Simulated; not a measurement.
# What HF and r²SCAN cost for CH8Si2Sn

CH8Si2Sn (SMILES [SiH3]C[SiH2][SnH]) has 12 atoms, and is taken here as neutral and with spin multiplicity 1. A run at the r²SCAN-D4/def2-SVP level (116 basis functions) needed 1.2 s, on 2 threads of an Intel Xeon 6975P-C (Granite Rapids). Every run below took under ten seconds.

Neighbour distances include: Sn–Si 2.61 Å, Si–C 1.89 to 1.93 Å, Sn–H 1.80 Å, Si–H 1.46 to 1.50 Å. Single points, computed with an electronic-structure code. Each one ran with 2 threads of an Intel Xeon 6975P-C (Granite Rapids).

| Method | Basis | Energy (hartree) | Wall time | Notes |
| --- | --- | --- | --- | --- |
| r²SCAN-D4 | def2-SVP (116 functions) | −835.95860 | 1.2 s | no search from other starts; core potential |
| HF | STO-3G (58 functions) | −6576.54034 | 0.36 s |  |

No ratio is drawn from the two times, since the runs differ in settings.

The r²SCAN-D4/def2-SVP run was launched with `dft run input.yaml --threads 2 --pin off --max-ram 4350MiB --events-out events.jsonl --progress --plain --runs-dir runs`.

Times are wall-clock times, each measured once on a shared host, where other jobs can slow it. The times of the program are those of a development build of December 2026. Unless noted, its times include a search for a lower state from other starts. The results hold for the settings shown, and need not be converged.
